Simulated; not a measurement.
# Timings for CH4BN: PBE, CCSD(T) and more

CH4BN has 7 atoms, and is taken here as neutral and with spin multiplicity 1. A run at the CCSD(T)/def2-TZVPP level (149 basis functions) finished in 15 s, on 2 threads of an Arm Neoverse V1. Every run below took under a minute.

Neighbour distances: C–N 1.27 Å, B–C 1.40 Å, N–H 1.02 Å, B–H 1.20 Å. Single points, computed with an electronic-structure code. Settings: def2-TZVPP (149 functions). Each run used 2 threads of an Arm Neoverse V1.
- PBE-D4: 1.2 s; energy −119.93441 hartree
- r²SCAN-D4: 2.5 s; energy −120.01908 hartree
- B3LYP-D4: 1.5 s; energy −120.11130 hartree
- PBE0-D4: 1.5 s; energy −119.94398 hartree, HOMO–LUMO gap 5.69 eV
- ωB97M-V: 4.8 s; energy −120.03598 hartree
- CCSD(T) (3 frozen orbitals): 15 s; energy −119.82251 hartree, correlation energy −0.51272 hartree

On like hardware and at like settings, r²SCAN-D4 took about 2.1 times as long as PBE-D4, ωB97M-V about 4.0 times and CCSD(T) about 12 times.

The CCSD(T) run was launched with `dft run in.yaml --threads 2 --pin off --events-out ev --progress --plain --max-ram 4352MiB`.

Times are wall-clock times, each measured once on a shared host, where other jobs can slow it. The program was a development build of December 2026, and later builds may differ in speed. Unless noted, its times include a search for a lower state from other starts. The results hold for the settings shown, and need not be converged.
